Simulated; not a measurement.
# How long does PBE0 take for AlH4O2Cl?

AlH4O2Cl has 8 atoms, and is taken here as neutral and with spin multiplicity 1. A geometry optimisation at the PBE0-D4/6-31G* level (76 basis functions) finished in 82 s, on 1 thread of an Arm Neoverse V2. Every run below took under five minutes.

Neighbour distances at the start: Al–Cl 2.20 Å, Al–O 1.71 Å, Al–H 1.56 Å, O–H 0.96 to 0.99 Å. No bond of normal length joins AlH2OCl and H2O, which come within 2.57 Å. Geometry optimisation, computed with an electronic-structure code. Settings: 6-31G* (76 functions). PBE0-D4 took 82 s on 1 thread of an Arm Neoverse V2. Result: energy −855.16192 hartree, dipole 3.43 D.

Neighbour distances at the start: Al–Cl 2.11 Å, Al–O 1.72 Å, Al–H 1.57 Å, O–H 0.97 to 1.00 Å. No bond of normal length joins AlH2OCl and H2O, which come within 1.87 Å. Geometry optimisation, computed with an electronic-structure code. Settings: 6-31G* (76 functions). PBE-D4 took 67 s on 1 thread of an Arm Neoverse V1. Result: energy −855.09218 hartree, dipole 4.02 D.

The PBE0-D4 run was launched with `dft run input.yaml --threads 1 --pin off --max-ram 2048MiB --backend cpu --events-out ev --progress --plain --runs-dir out`.

Times are wall-clock times, each measured once on a host shared with other jobs, which makes it rough. The times of the program are those of a development build of December 2026. Unless noted, its times include a search for a lower state from other starts. The results hold for the settings shown, and need not be converged.
